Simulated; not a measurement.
CH6FGeIn: results and run times by method

CH6FGeIn (SMILES [CH3][InH2-][GeH+][F]) has 10 atoms, and is taken here as neutral and with spin multiplicity 1. A run at the r²SCAN-D4/def2-SVP level (116 basis functions) took 3.3 s, on 2 threads of an Arm Neoverse V1.

Neighbour distances include: In–Ge 3.09 Å, In–C 2.23 Å, Ge–F 1.85 Å, In–H 1.72 to 1.74 Å. Single points, computed with an electronic-structure code. Each one ran with 2 threads of an Arm Neoverse V1.

Method     Basis                     Energy (hartree)  Wall time  Notes
r²SCAN-D4  def2-SVP (116 functions)  −2408.27664       3.3 s      no search from other starts; core potential
HF         STO-3G (61 functions)     −7873.48973       0.93 s

No cost ratio is given, since the runs differ in settings.

The r²SCAN-D4/def2-SVP run was launched with:
    dft run input.yaml --threads 2 --pin off --max-ram 4350MiB --events-out events.jsonl --progress --plain --runs-dir runs

Each time is the wall time of a single run on a shared host, where other jobs can slow it. The times of the program are those of a development build of December 2026. Unless noted, its times include a search for a lower state from other starts. Results belong to these settings; their convergence is not shown here.
